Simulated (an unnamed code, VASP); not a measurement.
# YIn3N4: results and run times by method

The system is a crystal of composition YIn3N4. A run at the HSE06 level (8 atoms, 6×6×2 k mesh) finished in 63 s in the unnamed code, on 4 threads of an AMD EPYC 9R45 (Zen 5).

Cell: 8 atoms, space group P3m1, edges of 3.617, 3.617 and 11.460 Å, angles of 90°, 90° and 120°, 16.23 Å³ per atom. Single points with forces and stress, computed with the unnamed code. Settings: no spin polarisation.
- PBE (plane waves to 420 eV with PAW; 12×12×2 mesh; also bands on a path): 4.0 s on 4 threads of an AMD EPYC 9R45 (Zen 5); gap 0.41 eV, pressure 3.0 GPa, largest force 0.140 eV/Å
- r²SCAN (plane waves to 500 eV with PAW; 6×6×2 mesh): 9.1 s on 2 threads of an Arm Neoverse V2; gap 0.67 eV, pressure 0.0 GPa, largest force 0.009 eV/Å
- HSE06 (plane waves to 420 eV with PAW; 6×6×2 mesh; also bands on a path): 63 s on 4 threads of an AMD EPYC 9R45 (Zen 5); gap 1.26 eV, pressure −1.2 GPa, largest force 0.028 eV/Å
- PBE0 (plane waves to 420 eV with PAW; 6×6×2 mesh; also bands on a path): 73 s on 4 threads of an AMD EPYC 9R45 (Zen 5); gap 1.88 eV, pressure −1.3 GPa, largest force 0.028 eV/Å

No ratio to PBE is drawn for r²SCAN, HSE06 or PBE0, since the runs differ in hardware or settings.

Starting cell: 8 atoms, space group P3m1, edges of 3.644, 3.644 and 11.579 Å, angles of 90°, 90° and 120°, 16.64 Å³ per atom. Relaxation of cell and atoms, computed with VASP 6.6.1. Settings: plane waves to 660 eV with PAW (In_d, N, Y_sv); a 12×12×2 k mesh; no spin polarisation; r²SCAN. Result: relaxed volume 16.28 Å³/atom, gap 0.69 eV.

r²SCAN includes a first relaxation with PBE.

The HSE06 run was launched with `dft run input.yaml --threads 4 --pin off --max-ram 6451MiB --backend cpu --events-out ev --progress --plain --runs-dir out`.

Times are wall-clock times, each measured once on a shared host, where other jobs can slow it. The times of the unnamed code are those of a development build of December 2026. Gaps are read on the k mesh, which can miss the band edges. The results hold for the settings shown, and need not be converged.
